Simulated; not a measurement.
# Timings for MgZn15O16: PBEsol and HSE06

The system is a periodic cell of composition MgZn15O16. A run at the HSE06 level (96 atoms, 1×1×1 k mesh) needed 43 s, on one NVIDIA GB300 GPU and 8 threads of an Arm Neoverse V2. Every run below took under a minute.

Cell: 96 atoms, space group P1, edges of 9.637, 11.232 and 10.444 Å, angles of 90°, 11.78 Å³ per atom. Single point with forces, populations and analysis of states, computed with an electronic-structure code. Settings: plane waves to 420 eV with PAW; a 1×1×1 k mesh; no spin polarisation. HSE06 took 43 s on one NVIDIA GB300 GPU and 8 threads of an Arm Neoverse V2. Result: gap 2.69 eV, largest force 0.184 eV/Å.

Starting cell: 96 atoms, space group P1, edges of 9.703, 11.204 and 10.406 Å, angles of 90°, 11.78 Å³ per atom. Relaxation of the atoms and part of the cell, run with an electronic-structure code. Further output: populations. Settings: plane waves to 420 eV with PAW; a 1×1×1 shifted k mesh; no spin polarisation. PBEsol took 7.3 s on one NVIDIA GB300 GPU and 8 threads of an Arm Neoverse V2. Result: relaxed volume 11.78 Å³/atom, gap 3.43 eV.

Times are wall-clock times, each measured once on a host shared with other jobs, which makes it rough. Other jobs may have used the GPU too. The program was a development build of December 2026, and later builds may differ in speed. Gaps are read on the k mesh, which can miss the band edges. Results belong to these settings; their convergence is not shown here.
